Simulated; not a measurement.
# The cost of calculations on C9H12

C9H12 (SMILES C1C2C3CC4C1C4CC23) has 21 atoms, and is taken here as neutral and with spin multiplicity 1. A geometry optimisation at the PBE0-D4/def2-TZVP level (351 basis functions) finished in 38 s, on 8 threads of an Intel Xeon Platinum 8259CL (Cascade Lake).

Neighbour distances at the start: C–C 1.52 Å, C–H 1.10 to 1.11 Å. Geometry optimisation, run with an electronic-structure code. Settings: def2-TZVP (351 functions). PBE0-D4 took 38 s on 8 threads of an Intel Xeon Platinum 8259CL (Cascade Lake). Result: energy −349.86303 hartree.

Neighbour distances at the start: C–C 1.50 to 1.51 Å, C–H 1.08 to 1.10 Å. Geometry optimisation, computed with an electronic-structure code. Settings: def2-SVP (186 functions). PBE-D4 took 14 s on 8 threads of an Intel Xeon Platinum 8259CL (Cascade Lake). Result: energy −349.44691 hartree.

The PBE0-D4/def2-TZVP run was launched with `dft run input.yaml --threads 8 --pin off --max-ram 22528MiB --backend cpu --events-out ev --progress --plain --runs-dir out`.

Each time is the wall time of a single run on a shared host, where other jobs can slow it. The times of the program are those of a development build of December 2026. Unless noted, its times include a search for a lower state from other starts. The results hold for the settings shown, and need not be converged.
